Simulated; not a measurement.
# The cost of calculations on CH4OS2W

CH4OS2W has 9 atoms, and is taken here with a charge of −1 and with spin multiplicity 2. A run at the PBE0/def2-TZVPD level (248 basis functions) needed 26 s, on 2 threads of an Arm Neoverse V1. Every run below took under a minute.

Neighbour distances include: W–S 2.13 Å, W–O 1.87 Å, W–C 2.09 Å, O–H 0.96 Å. Single point, run with an electronic-structure code. Settings: def2-TZVPD (248 functions); unrestricted; no search from other starts; core potential. PBE0 took 26 s on 2 threads of an Arm Neoverse V1. Result: energy −979.07169 hartree.

Another geometry was used too. Neighbour distances include: W–S 2.12 Å, W–O 1.87 Å, W–C 2.10 Å, O–H 0.96 Å. Single point with forces, run with an electronic-structure code. Settings: def2-TZVPD (248 functions); unrestricted; core potential. PBE-D4 took 33 s on 4 threads of an Arm Neoverse V2. Result: energy −979.07580 hartree.

The PBE0 run was launched with `dft run input.yaml --threads 2 --pin off --max-ram 5220MiB --events-out events.jsonl --progress --plain --runs-dir runs`.

Each time is the wall time of a single run on a shared host, where other jobs can slow it. The program was a development build of December 2026, and later builds may differ in speed. Unless noted, its times include a search for a lower state from other starts. The results hold for the settings shown, and need not be converged.
